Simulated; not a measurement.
# Timings for CH3FGaN: r²SCAN and PBE0

CH3FGaN (SMILES C#[N+][GaH2-][F]) has 7 atoms, and is taken here as neutral and with spin multiplicity 3, which need not be its ground state. A run at the PBE0/def2-TZVPD level (195 basis functions) took 43 s, on 2 threads of an AMD EPYC (Zen 3). Every run below took under a minute.

Neighbour distances include: Ga–F 1.78 Å, Ga–N 2.19 Å, C–N 1.15 Å, Ga–H 1.56 Å. Single point, run with an electronic-structure code. Settings: def2-TZVPD (195 functions); unrestricted. PBE0 took 43 s on 2 threads of an AMD EPYC (Zen 3). Result: energy −2118.75965 hartree.

Another geometry was used too. Neighbour distances include: Ga–F 1.75 Å, Ga–N 2.15 Å, C–N 1.14 Å, Ga–H 1.53 Å. Single point, computed with an electronic-structure code. Settings: def2-SVP (89 functions); unrestricted; no search from other starts. r²SCAN-D4 took 15 s on 2 threads of an AMD EPYC (Zen 3). Result: energy −2118.64034 hartree.

The PBE0/def2-TZVPD run was launched with `dft run input.yaml --threads 2 --pin off --max-ram 4350MiB --events-out events.jsonl --progress --plain --runs-dir runs`.

Times are wall-clock times, each measured once on a host shared with other jobs, which makes it rough. The program was a development build of December 2026, and later builds may differ in speed. Unless noted, its times include a search for a lower state from other starts. Results belong to these settings; their convergence is not shown here.
